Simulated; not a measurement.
# BSi2H3O2: results and run times by method

BSi2H3O2 (SMILES BO[SiH]=[Si]=O) has 8 atoms, and is taken here as neutral and with spin multiplicity 1. A run at the r²SCAN-D4/def2-SVP level (93 basis functions) finished in 1.5 s, on 1 thread of an Intel Xeon 6975P-C (Granite Rapids). Every run below took under ten seconds.

Neighbour distances include: Si–Si 2.25 Å, Si–O 1.51 to 1.62 Å, B–O 1.31 Å, Si–H 1.49 Å. Single points, run with an electronic-structure code. Each one ran with 1 thread of an Intel Xeon 6975P-C (Granite Rapids).

| Method | Basis | Energy (hartree) | HOMO–LUMO gap (eV) | Wall time | Notes |
| --- | --- | --- | --- | --- | --- |
| r²SCAN-D4 | def2-SVP (93 functions) | −755.62175 | 2.16 | 1.5 s | no search from other starts |
| HF | STO-3G (36 functions) | −744.96345 | – | 0.16 s |  |

No ratio is drawn from the two times, since the runs differ in settings.

The r²SCAN-D4/def2-SVP run was launched with `dft run input.yaml --threads 1 --pin off --max-ram 2610MiB --events-out events.jsonl --progress --plain --runs-dir runs`.

Times are wall-clock times, each measured once on a shared host, where other jobs can slow it. The program was a development build of December 2026, and later builds may differ in speed. Unless noted, its times include a search for a lower state from other starts. The results hold for the settings shown, and need not be converged.
